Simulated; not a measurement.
# Timings for C4H6FN: r²SCAN, CCSD(T) and more

C4H6FN (SMILES CC(F)CC#N) has 12 atoms, and is taken here as neutral and with spin multiplicity 1. A run at the CCSD(T)/def2-SVP level (114 basis functions) needed 10 s, on 2 threads of an Intel Xeon Platinum 8375C (Ice Lake). Every run below took under a minute.

Neighbour distances: C–F 1.39 Å, C–N 1.16 Å, C–C 1.45 to 1.54 Å, C–H 1.10 to 1.11 Å. Single points, computed with an electronic-structure code. Each one ran with 2 threads of an Intel Xeon Platinum 8375C (Ice Lake).

| Method | Basis | Energy (hartree) | Correlation energy (hartree) | HOMO–LUMO gap (eV) | Dipole (D) | Wall time | Notes |
| --- | --- | --- | --- | --- | --- | --- | --- |
| PBE0 | def2-SVPD (171 functions) | −310.05559 | – | 9.75 | 2.15 | 3.6 s | also forces |
| MP2 | def2-TZVPP (270 functions) | −310.07177 | −1.09988 | – | – | 6.0 s | 6 frozen orbitals |
| CCSD(T) | def2-SVP (114 functions) | −309.56754 | −0.95800 | – | – | 10 s | 6 frozen orbitals |

No ratio to PBE0/def2-SVPD is drawn for MP2/def2-TZVPP or CCSD(T)/def2-SVP, since the runs differ in settings.

Another geometry was used too. Neighbour distances: C–F 1.38 Å, C–N 1.14 Å, C–C 1.44 to 1.53 Å, C–H 1.09 to 1.10 Å. Single point, computed with an electronic-structure code. Settings: def2-SVP (114 functions); no search from other starts. r²SCAN-D4 took 1.4 s on 2 threads of an Intel Xeon Platinum 8375C (Ice Lake). Result: energy −310.20912 hartree.

The CCSD(T)/def2-SVP run was launched with `dft run input.yaml --threads 2 --pin off --max-ram 4350MiB --events-out events.jsonl --progress --plain --runs-dir runs`.

Each time is the wall time of a single run on a host shared with other jobs, which makes it rough. The program was a development build of December 2026, and later builds may differ in speed. Unless noted, its times include a search for a lower state from other starts. Results belong to these settings; their convergence is not shown here.
